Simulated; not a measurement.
# What PBE and CCSD(T) cost for Si2H3I

Si2H3I has 6 atoms, and is taken here as neutral and with spin multiplicity 1. A run at the CCSD(T)/def2-TZVPP level (176 basis functions) finished in 61 s, on 2 threads of an Arm Neoverse V1.

Neighbour distances: Si–I 2.47 Å, Si–Si 2.41 Å, Si–H 1.49 Å. Single points, computed with an electronic-structure code. Settings: def2-TZVPP (176 functions); core potential. Hardware for each run: 2 threads of an Arm Neoverse V1.

| Method | Energy (hartree) | Correlation energy (hartree) | HOMO–LUMO gap (eV) | Wall time | Notes |
| --- | --- | --- | --- | --- | --- |
| PBE-D4 | −878.19106 | – | – | 2.0 s |  |
| r²SCAN-D4 | −878.55653 | – | – | 4.5 s |  |
| B3LYP-D4 | −878.64744 | – | – | 2.8 s |  |
| PBE0-D4 | −878.27016 | – | 3.03 | 3.2 s |  |
| ωB97M-V | −878.43067 | – | – | 11 s |  |
| CCSD(T) | −877.02871 | −0.75249 | – | 61 s | 14 frozen orbitals |

On like hardware and at like settings, r²SCAN-D4 took about 2.2 times as long as PBE-D4, ωB97M-V about 5.1 times and CCSD(T) about 30 times.

The CCSD(T) run was launched with `dft run in.yaml --threads 2 --pin off --events-out ev --progress --plain --max-ram 4352MiB`.

Each time is the wall time of a single run on a host shared with other jobs, which makes it rough. The times of the program are those of a development build of December 2026. Unless noted, its times include a search for a lower state from other starts. The results hold for the settings shown, and need not be converged.
